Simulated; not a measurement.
# The cost of calculations on C4H8GeN2

C4H8GeN2 (SMILES Cc1c[n]([GeH3])cn1) has 15 atoms, and is taken here as neutral and with spin multiplicity 1. A run at the CCSD(T)/def2-SVP level (156 basis functions) took 1.9 min, on 2 threads of an Arm Neoverse V2. Every run below took under five minutes.

Neighbour distances include: Ge–N 1.88 Å, C–N 1.31 to 1.39 Å, C–C 1.38 to 1.49 Å, Ge–H 1.53 to 1.54 Å. Single points, run with an electronic-structure code. Each one ran with 2 threads of an Arm Neoverse V2.

| Method | Basis | Energy (hartree) | Correlation energy (hartree) | Wall time | Notes |
| --- | --- | --- | --- | --- | --- |
| MP2 | def2-TZVPP (346 functions) | −2341.80523 | −1.31437 | 24 s | 15 frozen orbitals |
| CCSD(T) | def2-SVP (156 functions) | −2341.11354 | −1.18102 | 1.9 min | 15 frozen orbitals |

No ratio is drawn from the two times, since the runs differ in settings.

Another geometry was used too. Neighbour distances include: Ge–N 1.83 Å, C–N 1.30 to 1.38 Å, C–C 1.36 to 1.49 Å, Ge–H 1.49 to 1.50 Å. Single point, run with an electronic-structure code. Settings: def2-SVP (156 functions); no search from other starts. r²SCAN-D4 took 4.8 s on 2 threads of an Arm Neoverse V2. Result: energy −2343.13104 hartree, HOMO–LUMO gap 5.36 eV.

The CCSD(T)/def2-SVP run was launched with `dft run input.yaml --threads 2 --pin off --max-ram 5220MiB --events-out events.jsonl --progress --plain --runs-dir runs`.

Times are wall-clock times, each measured once on a shared host, where other jobs can slow it. The times of the program are those of a development build of December 2026. Unless noted, its times include a search for a lower state from other starts. Results belong to these settings; their convergence is not shown here.
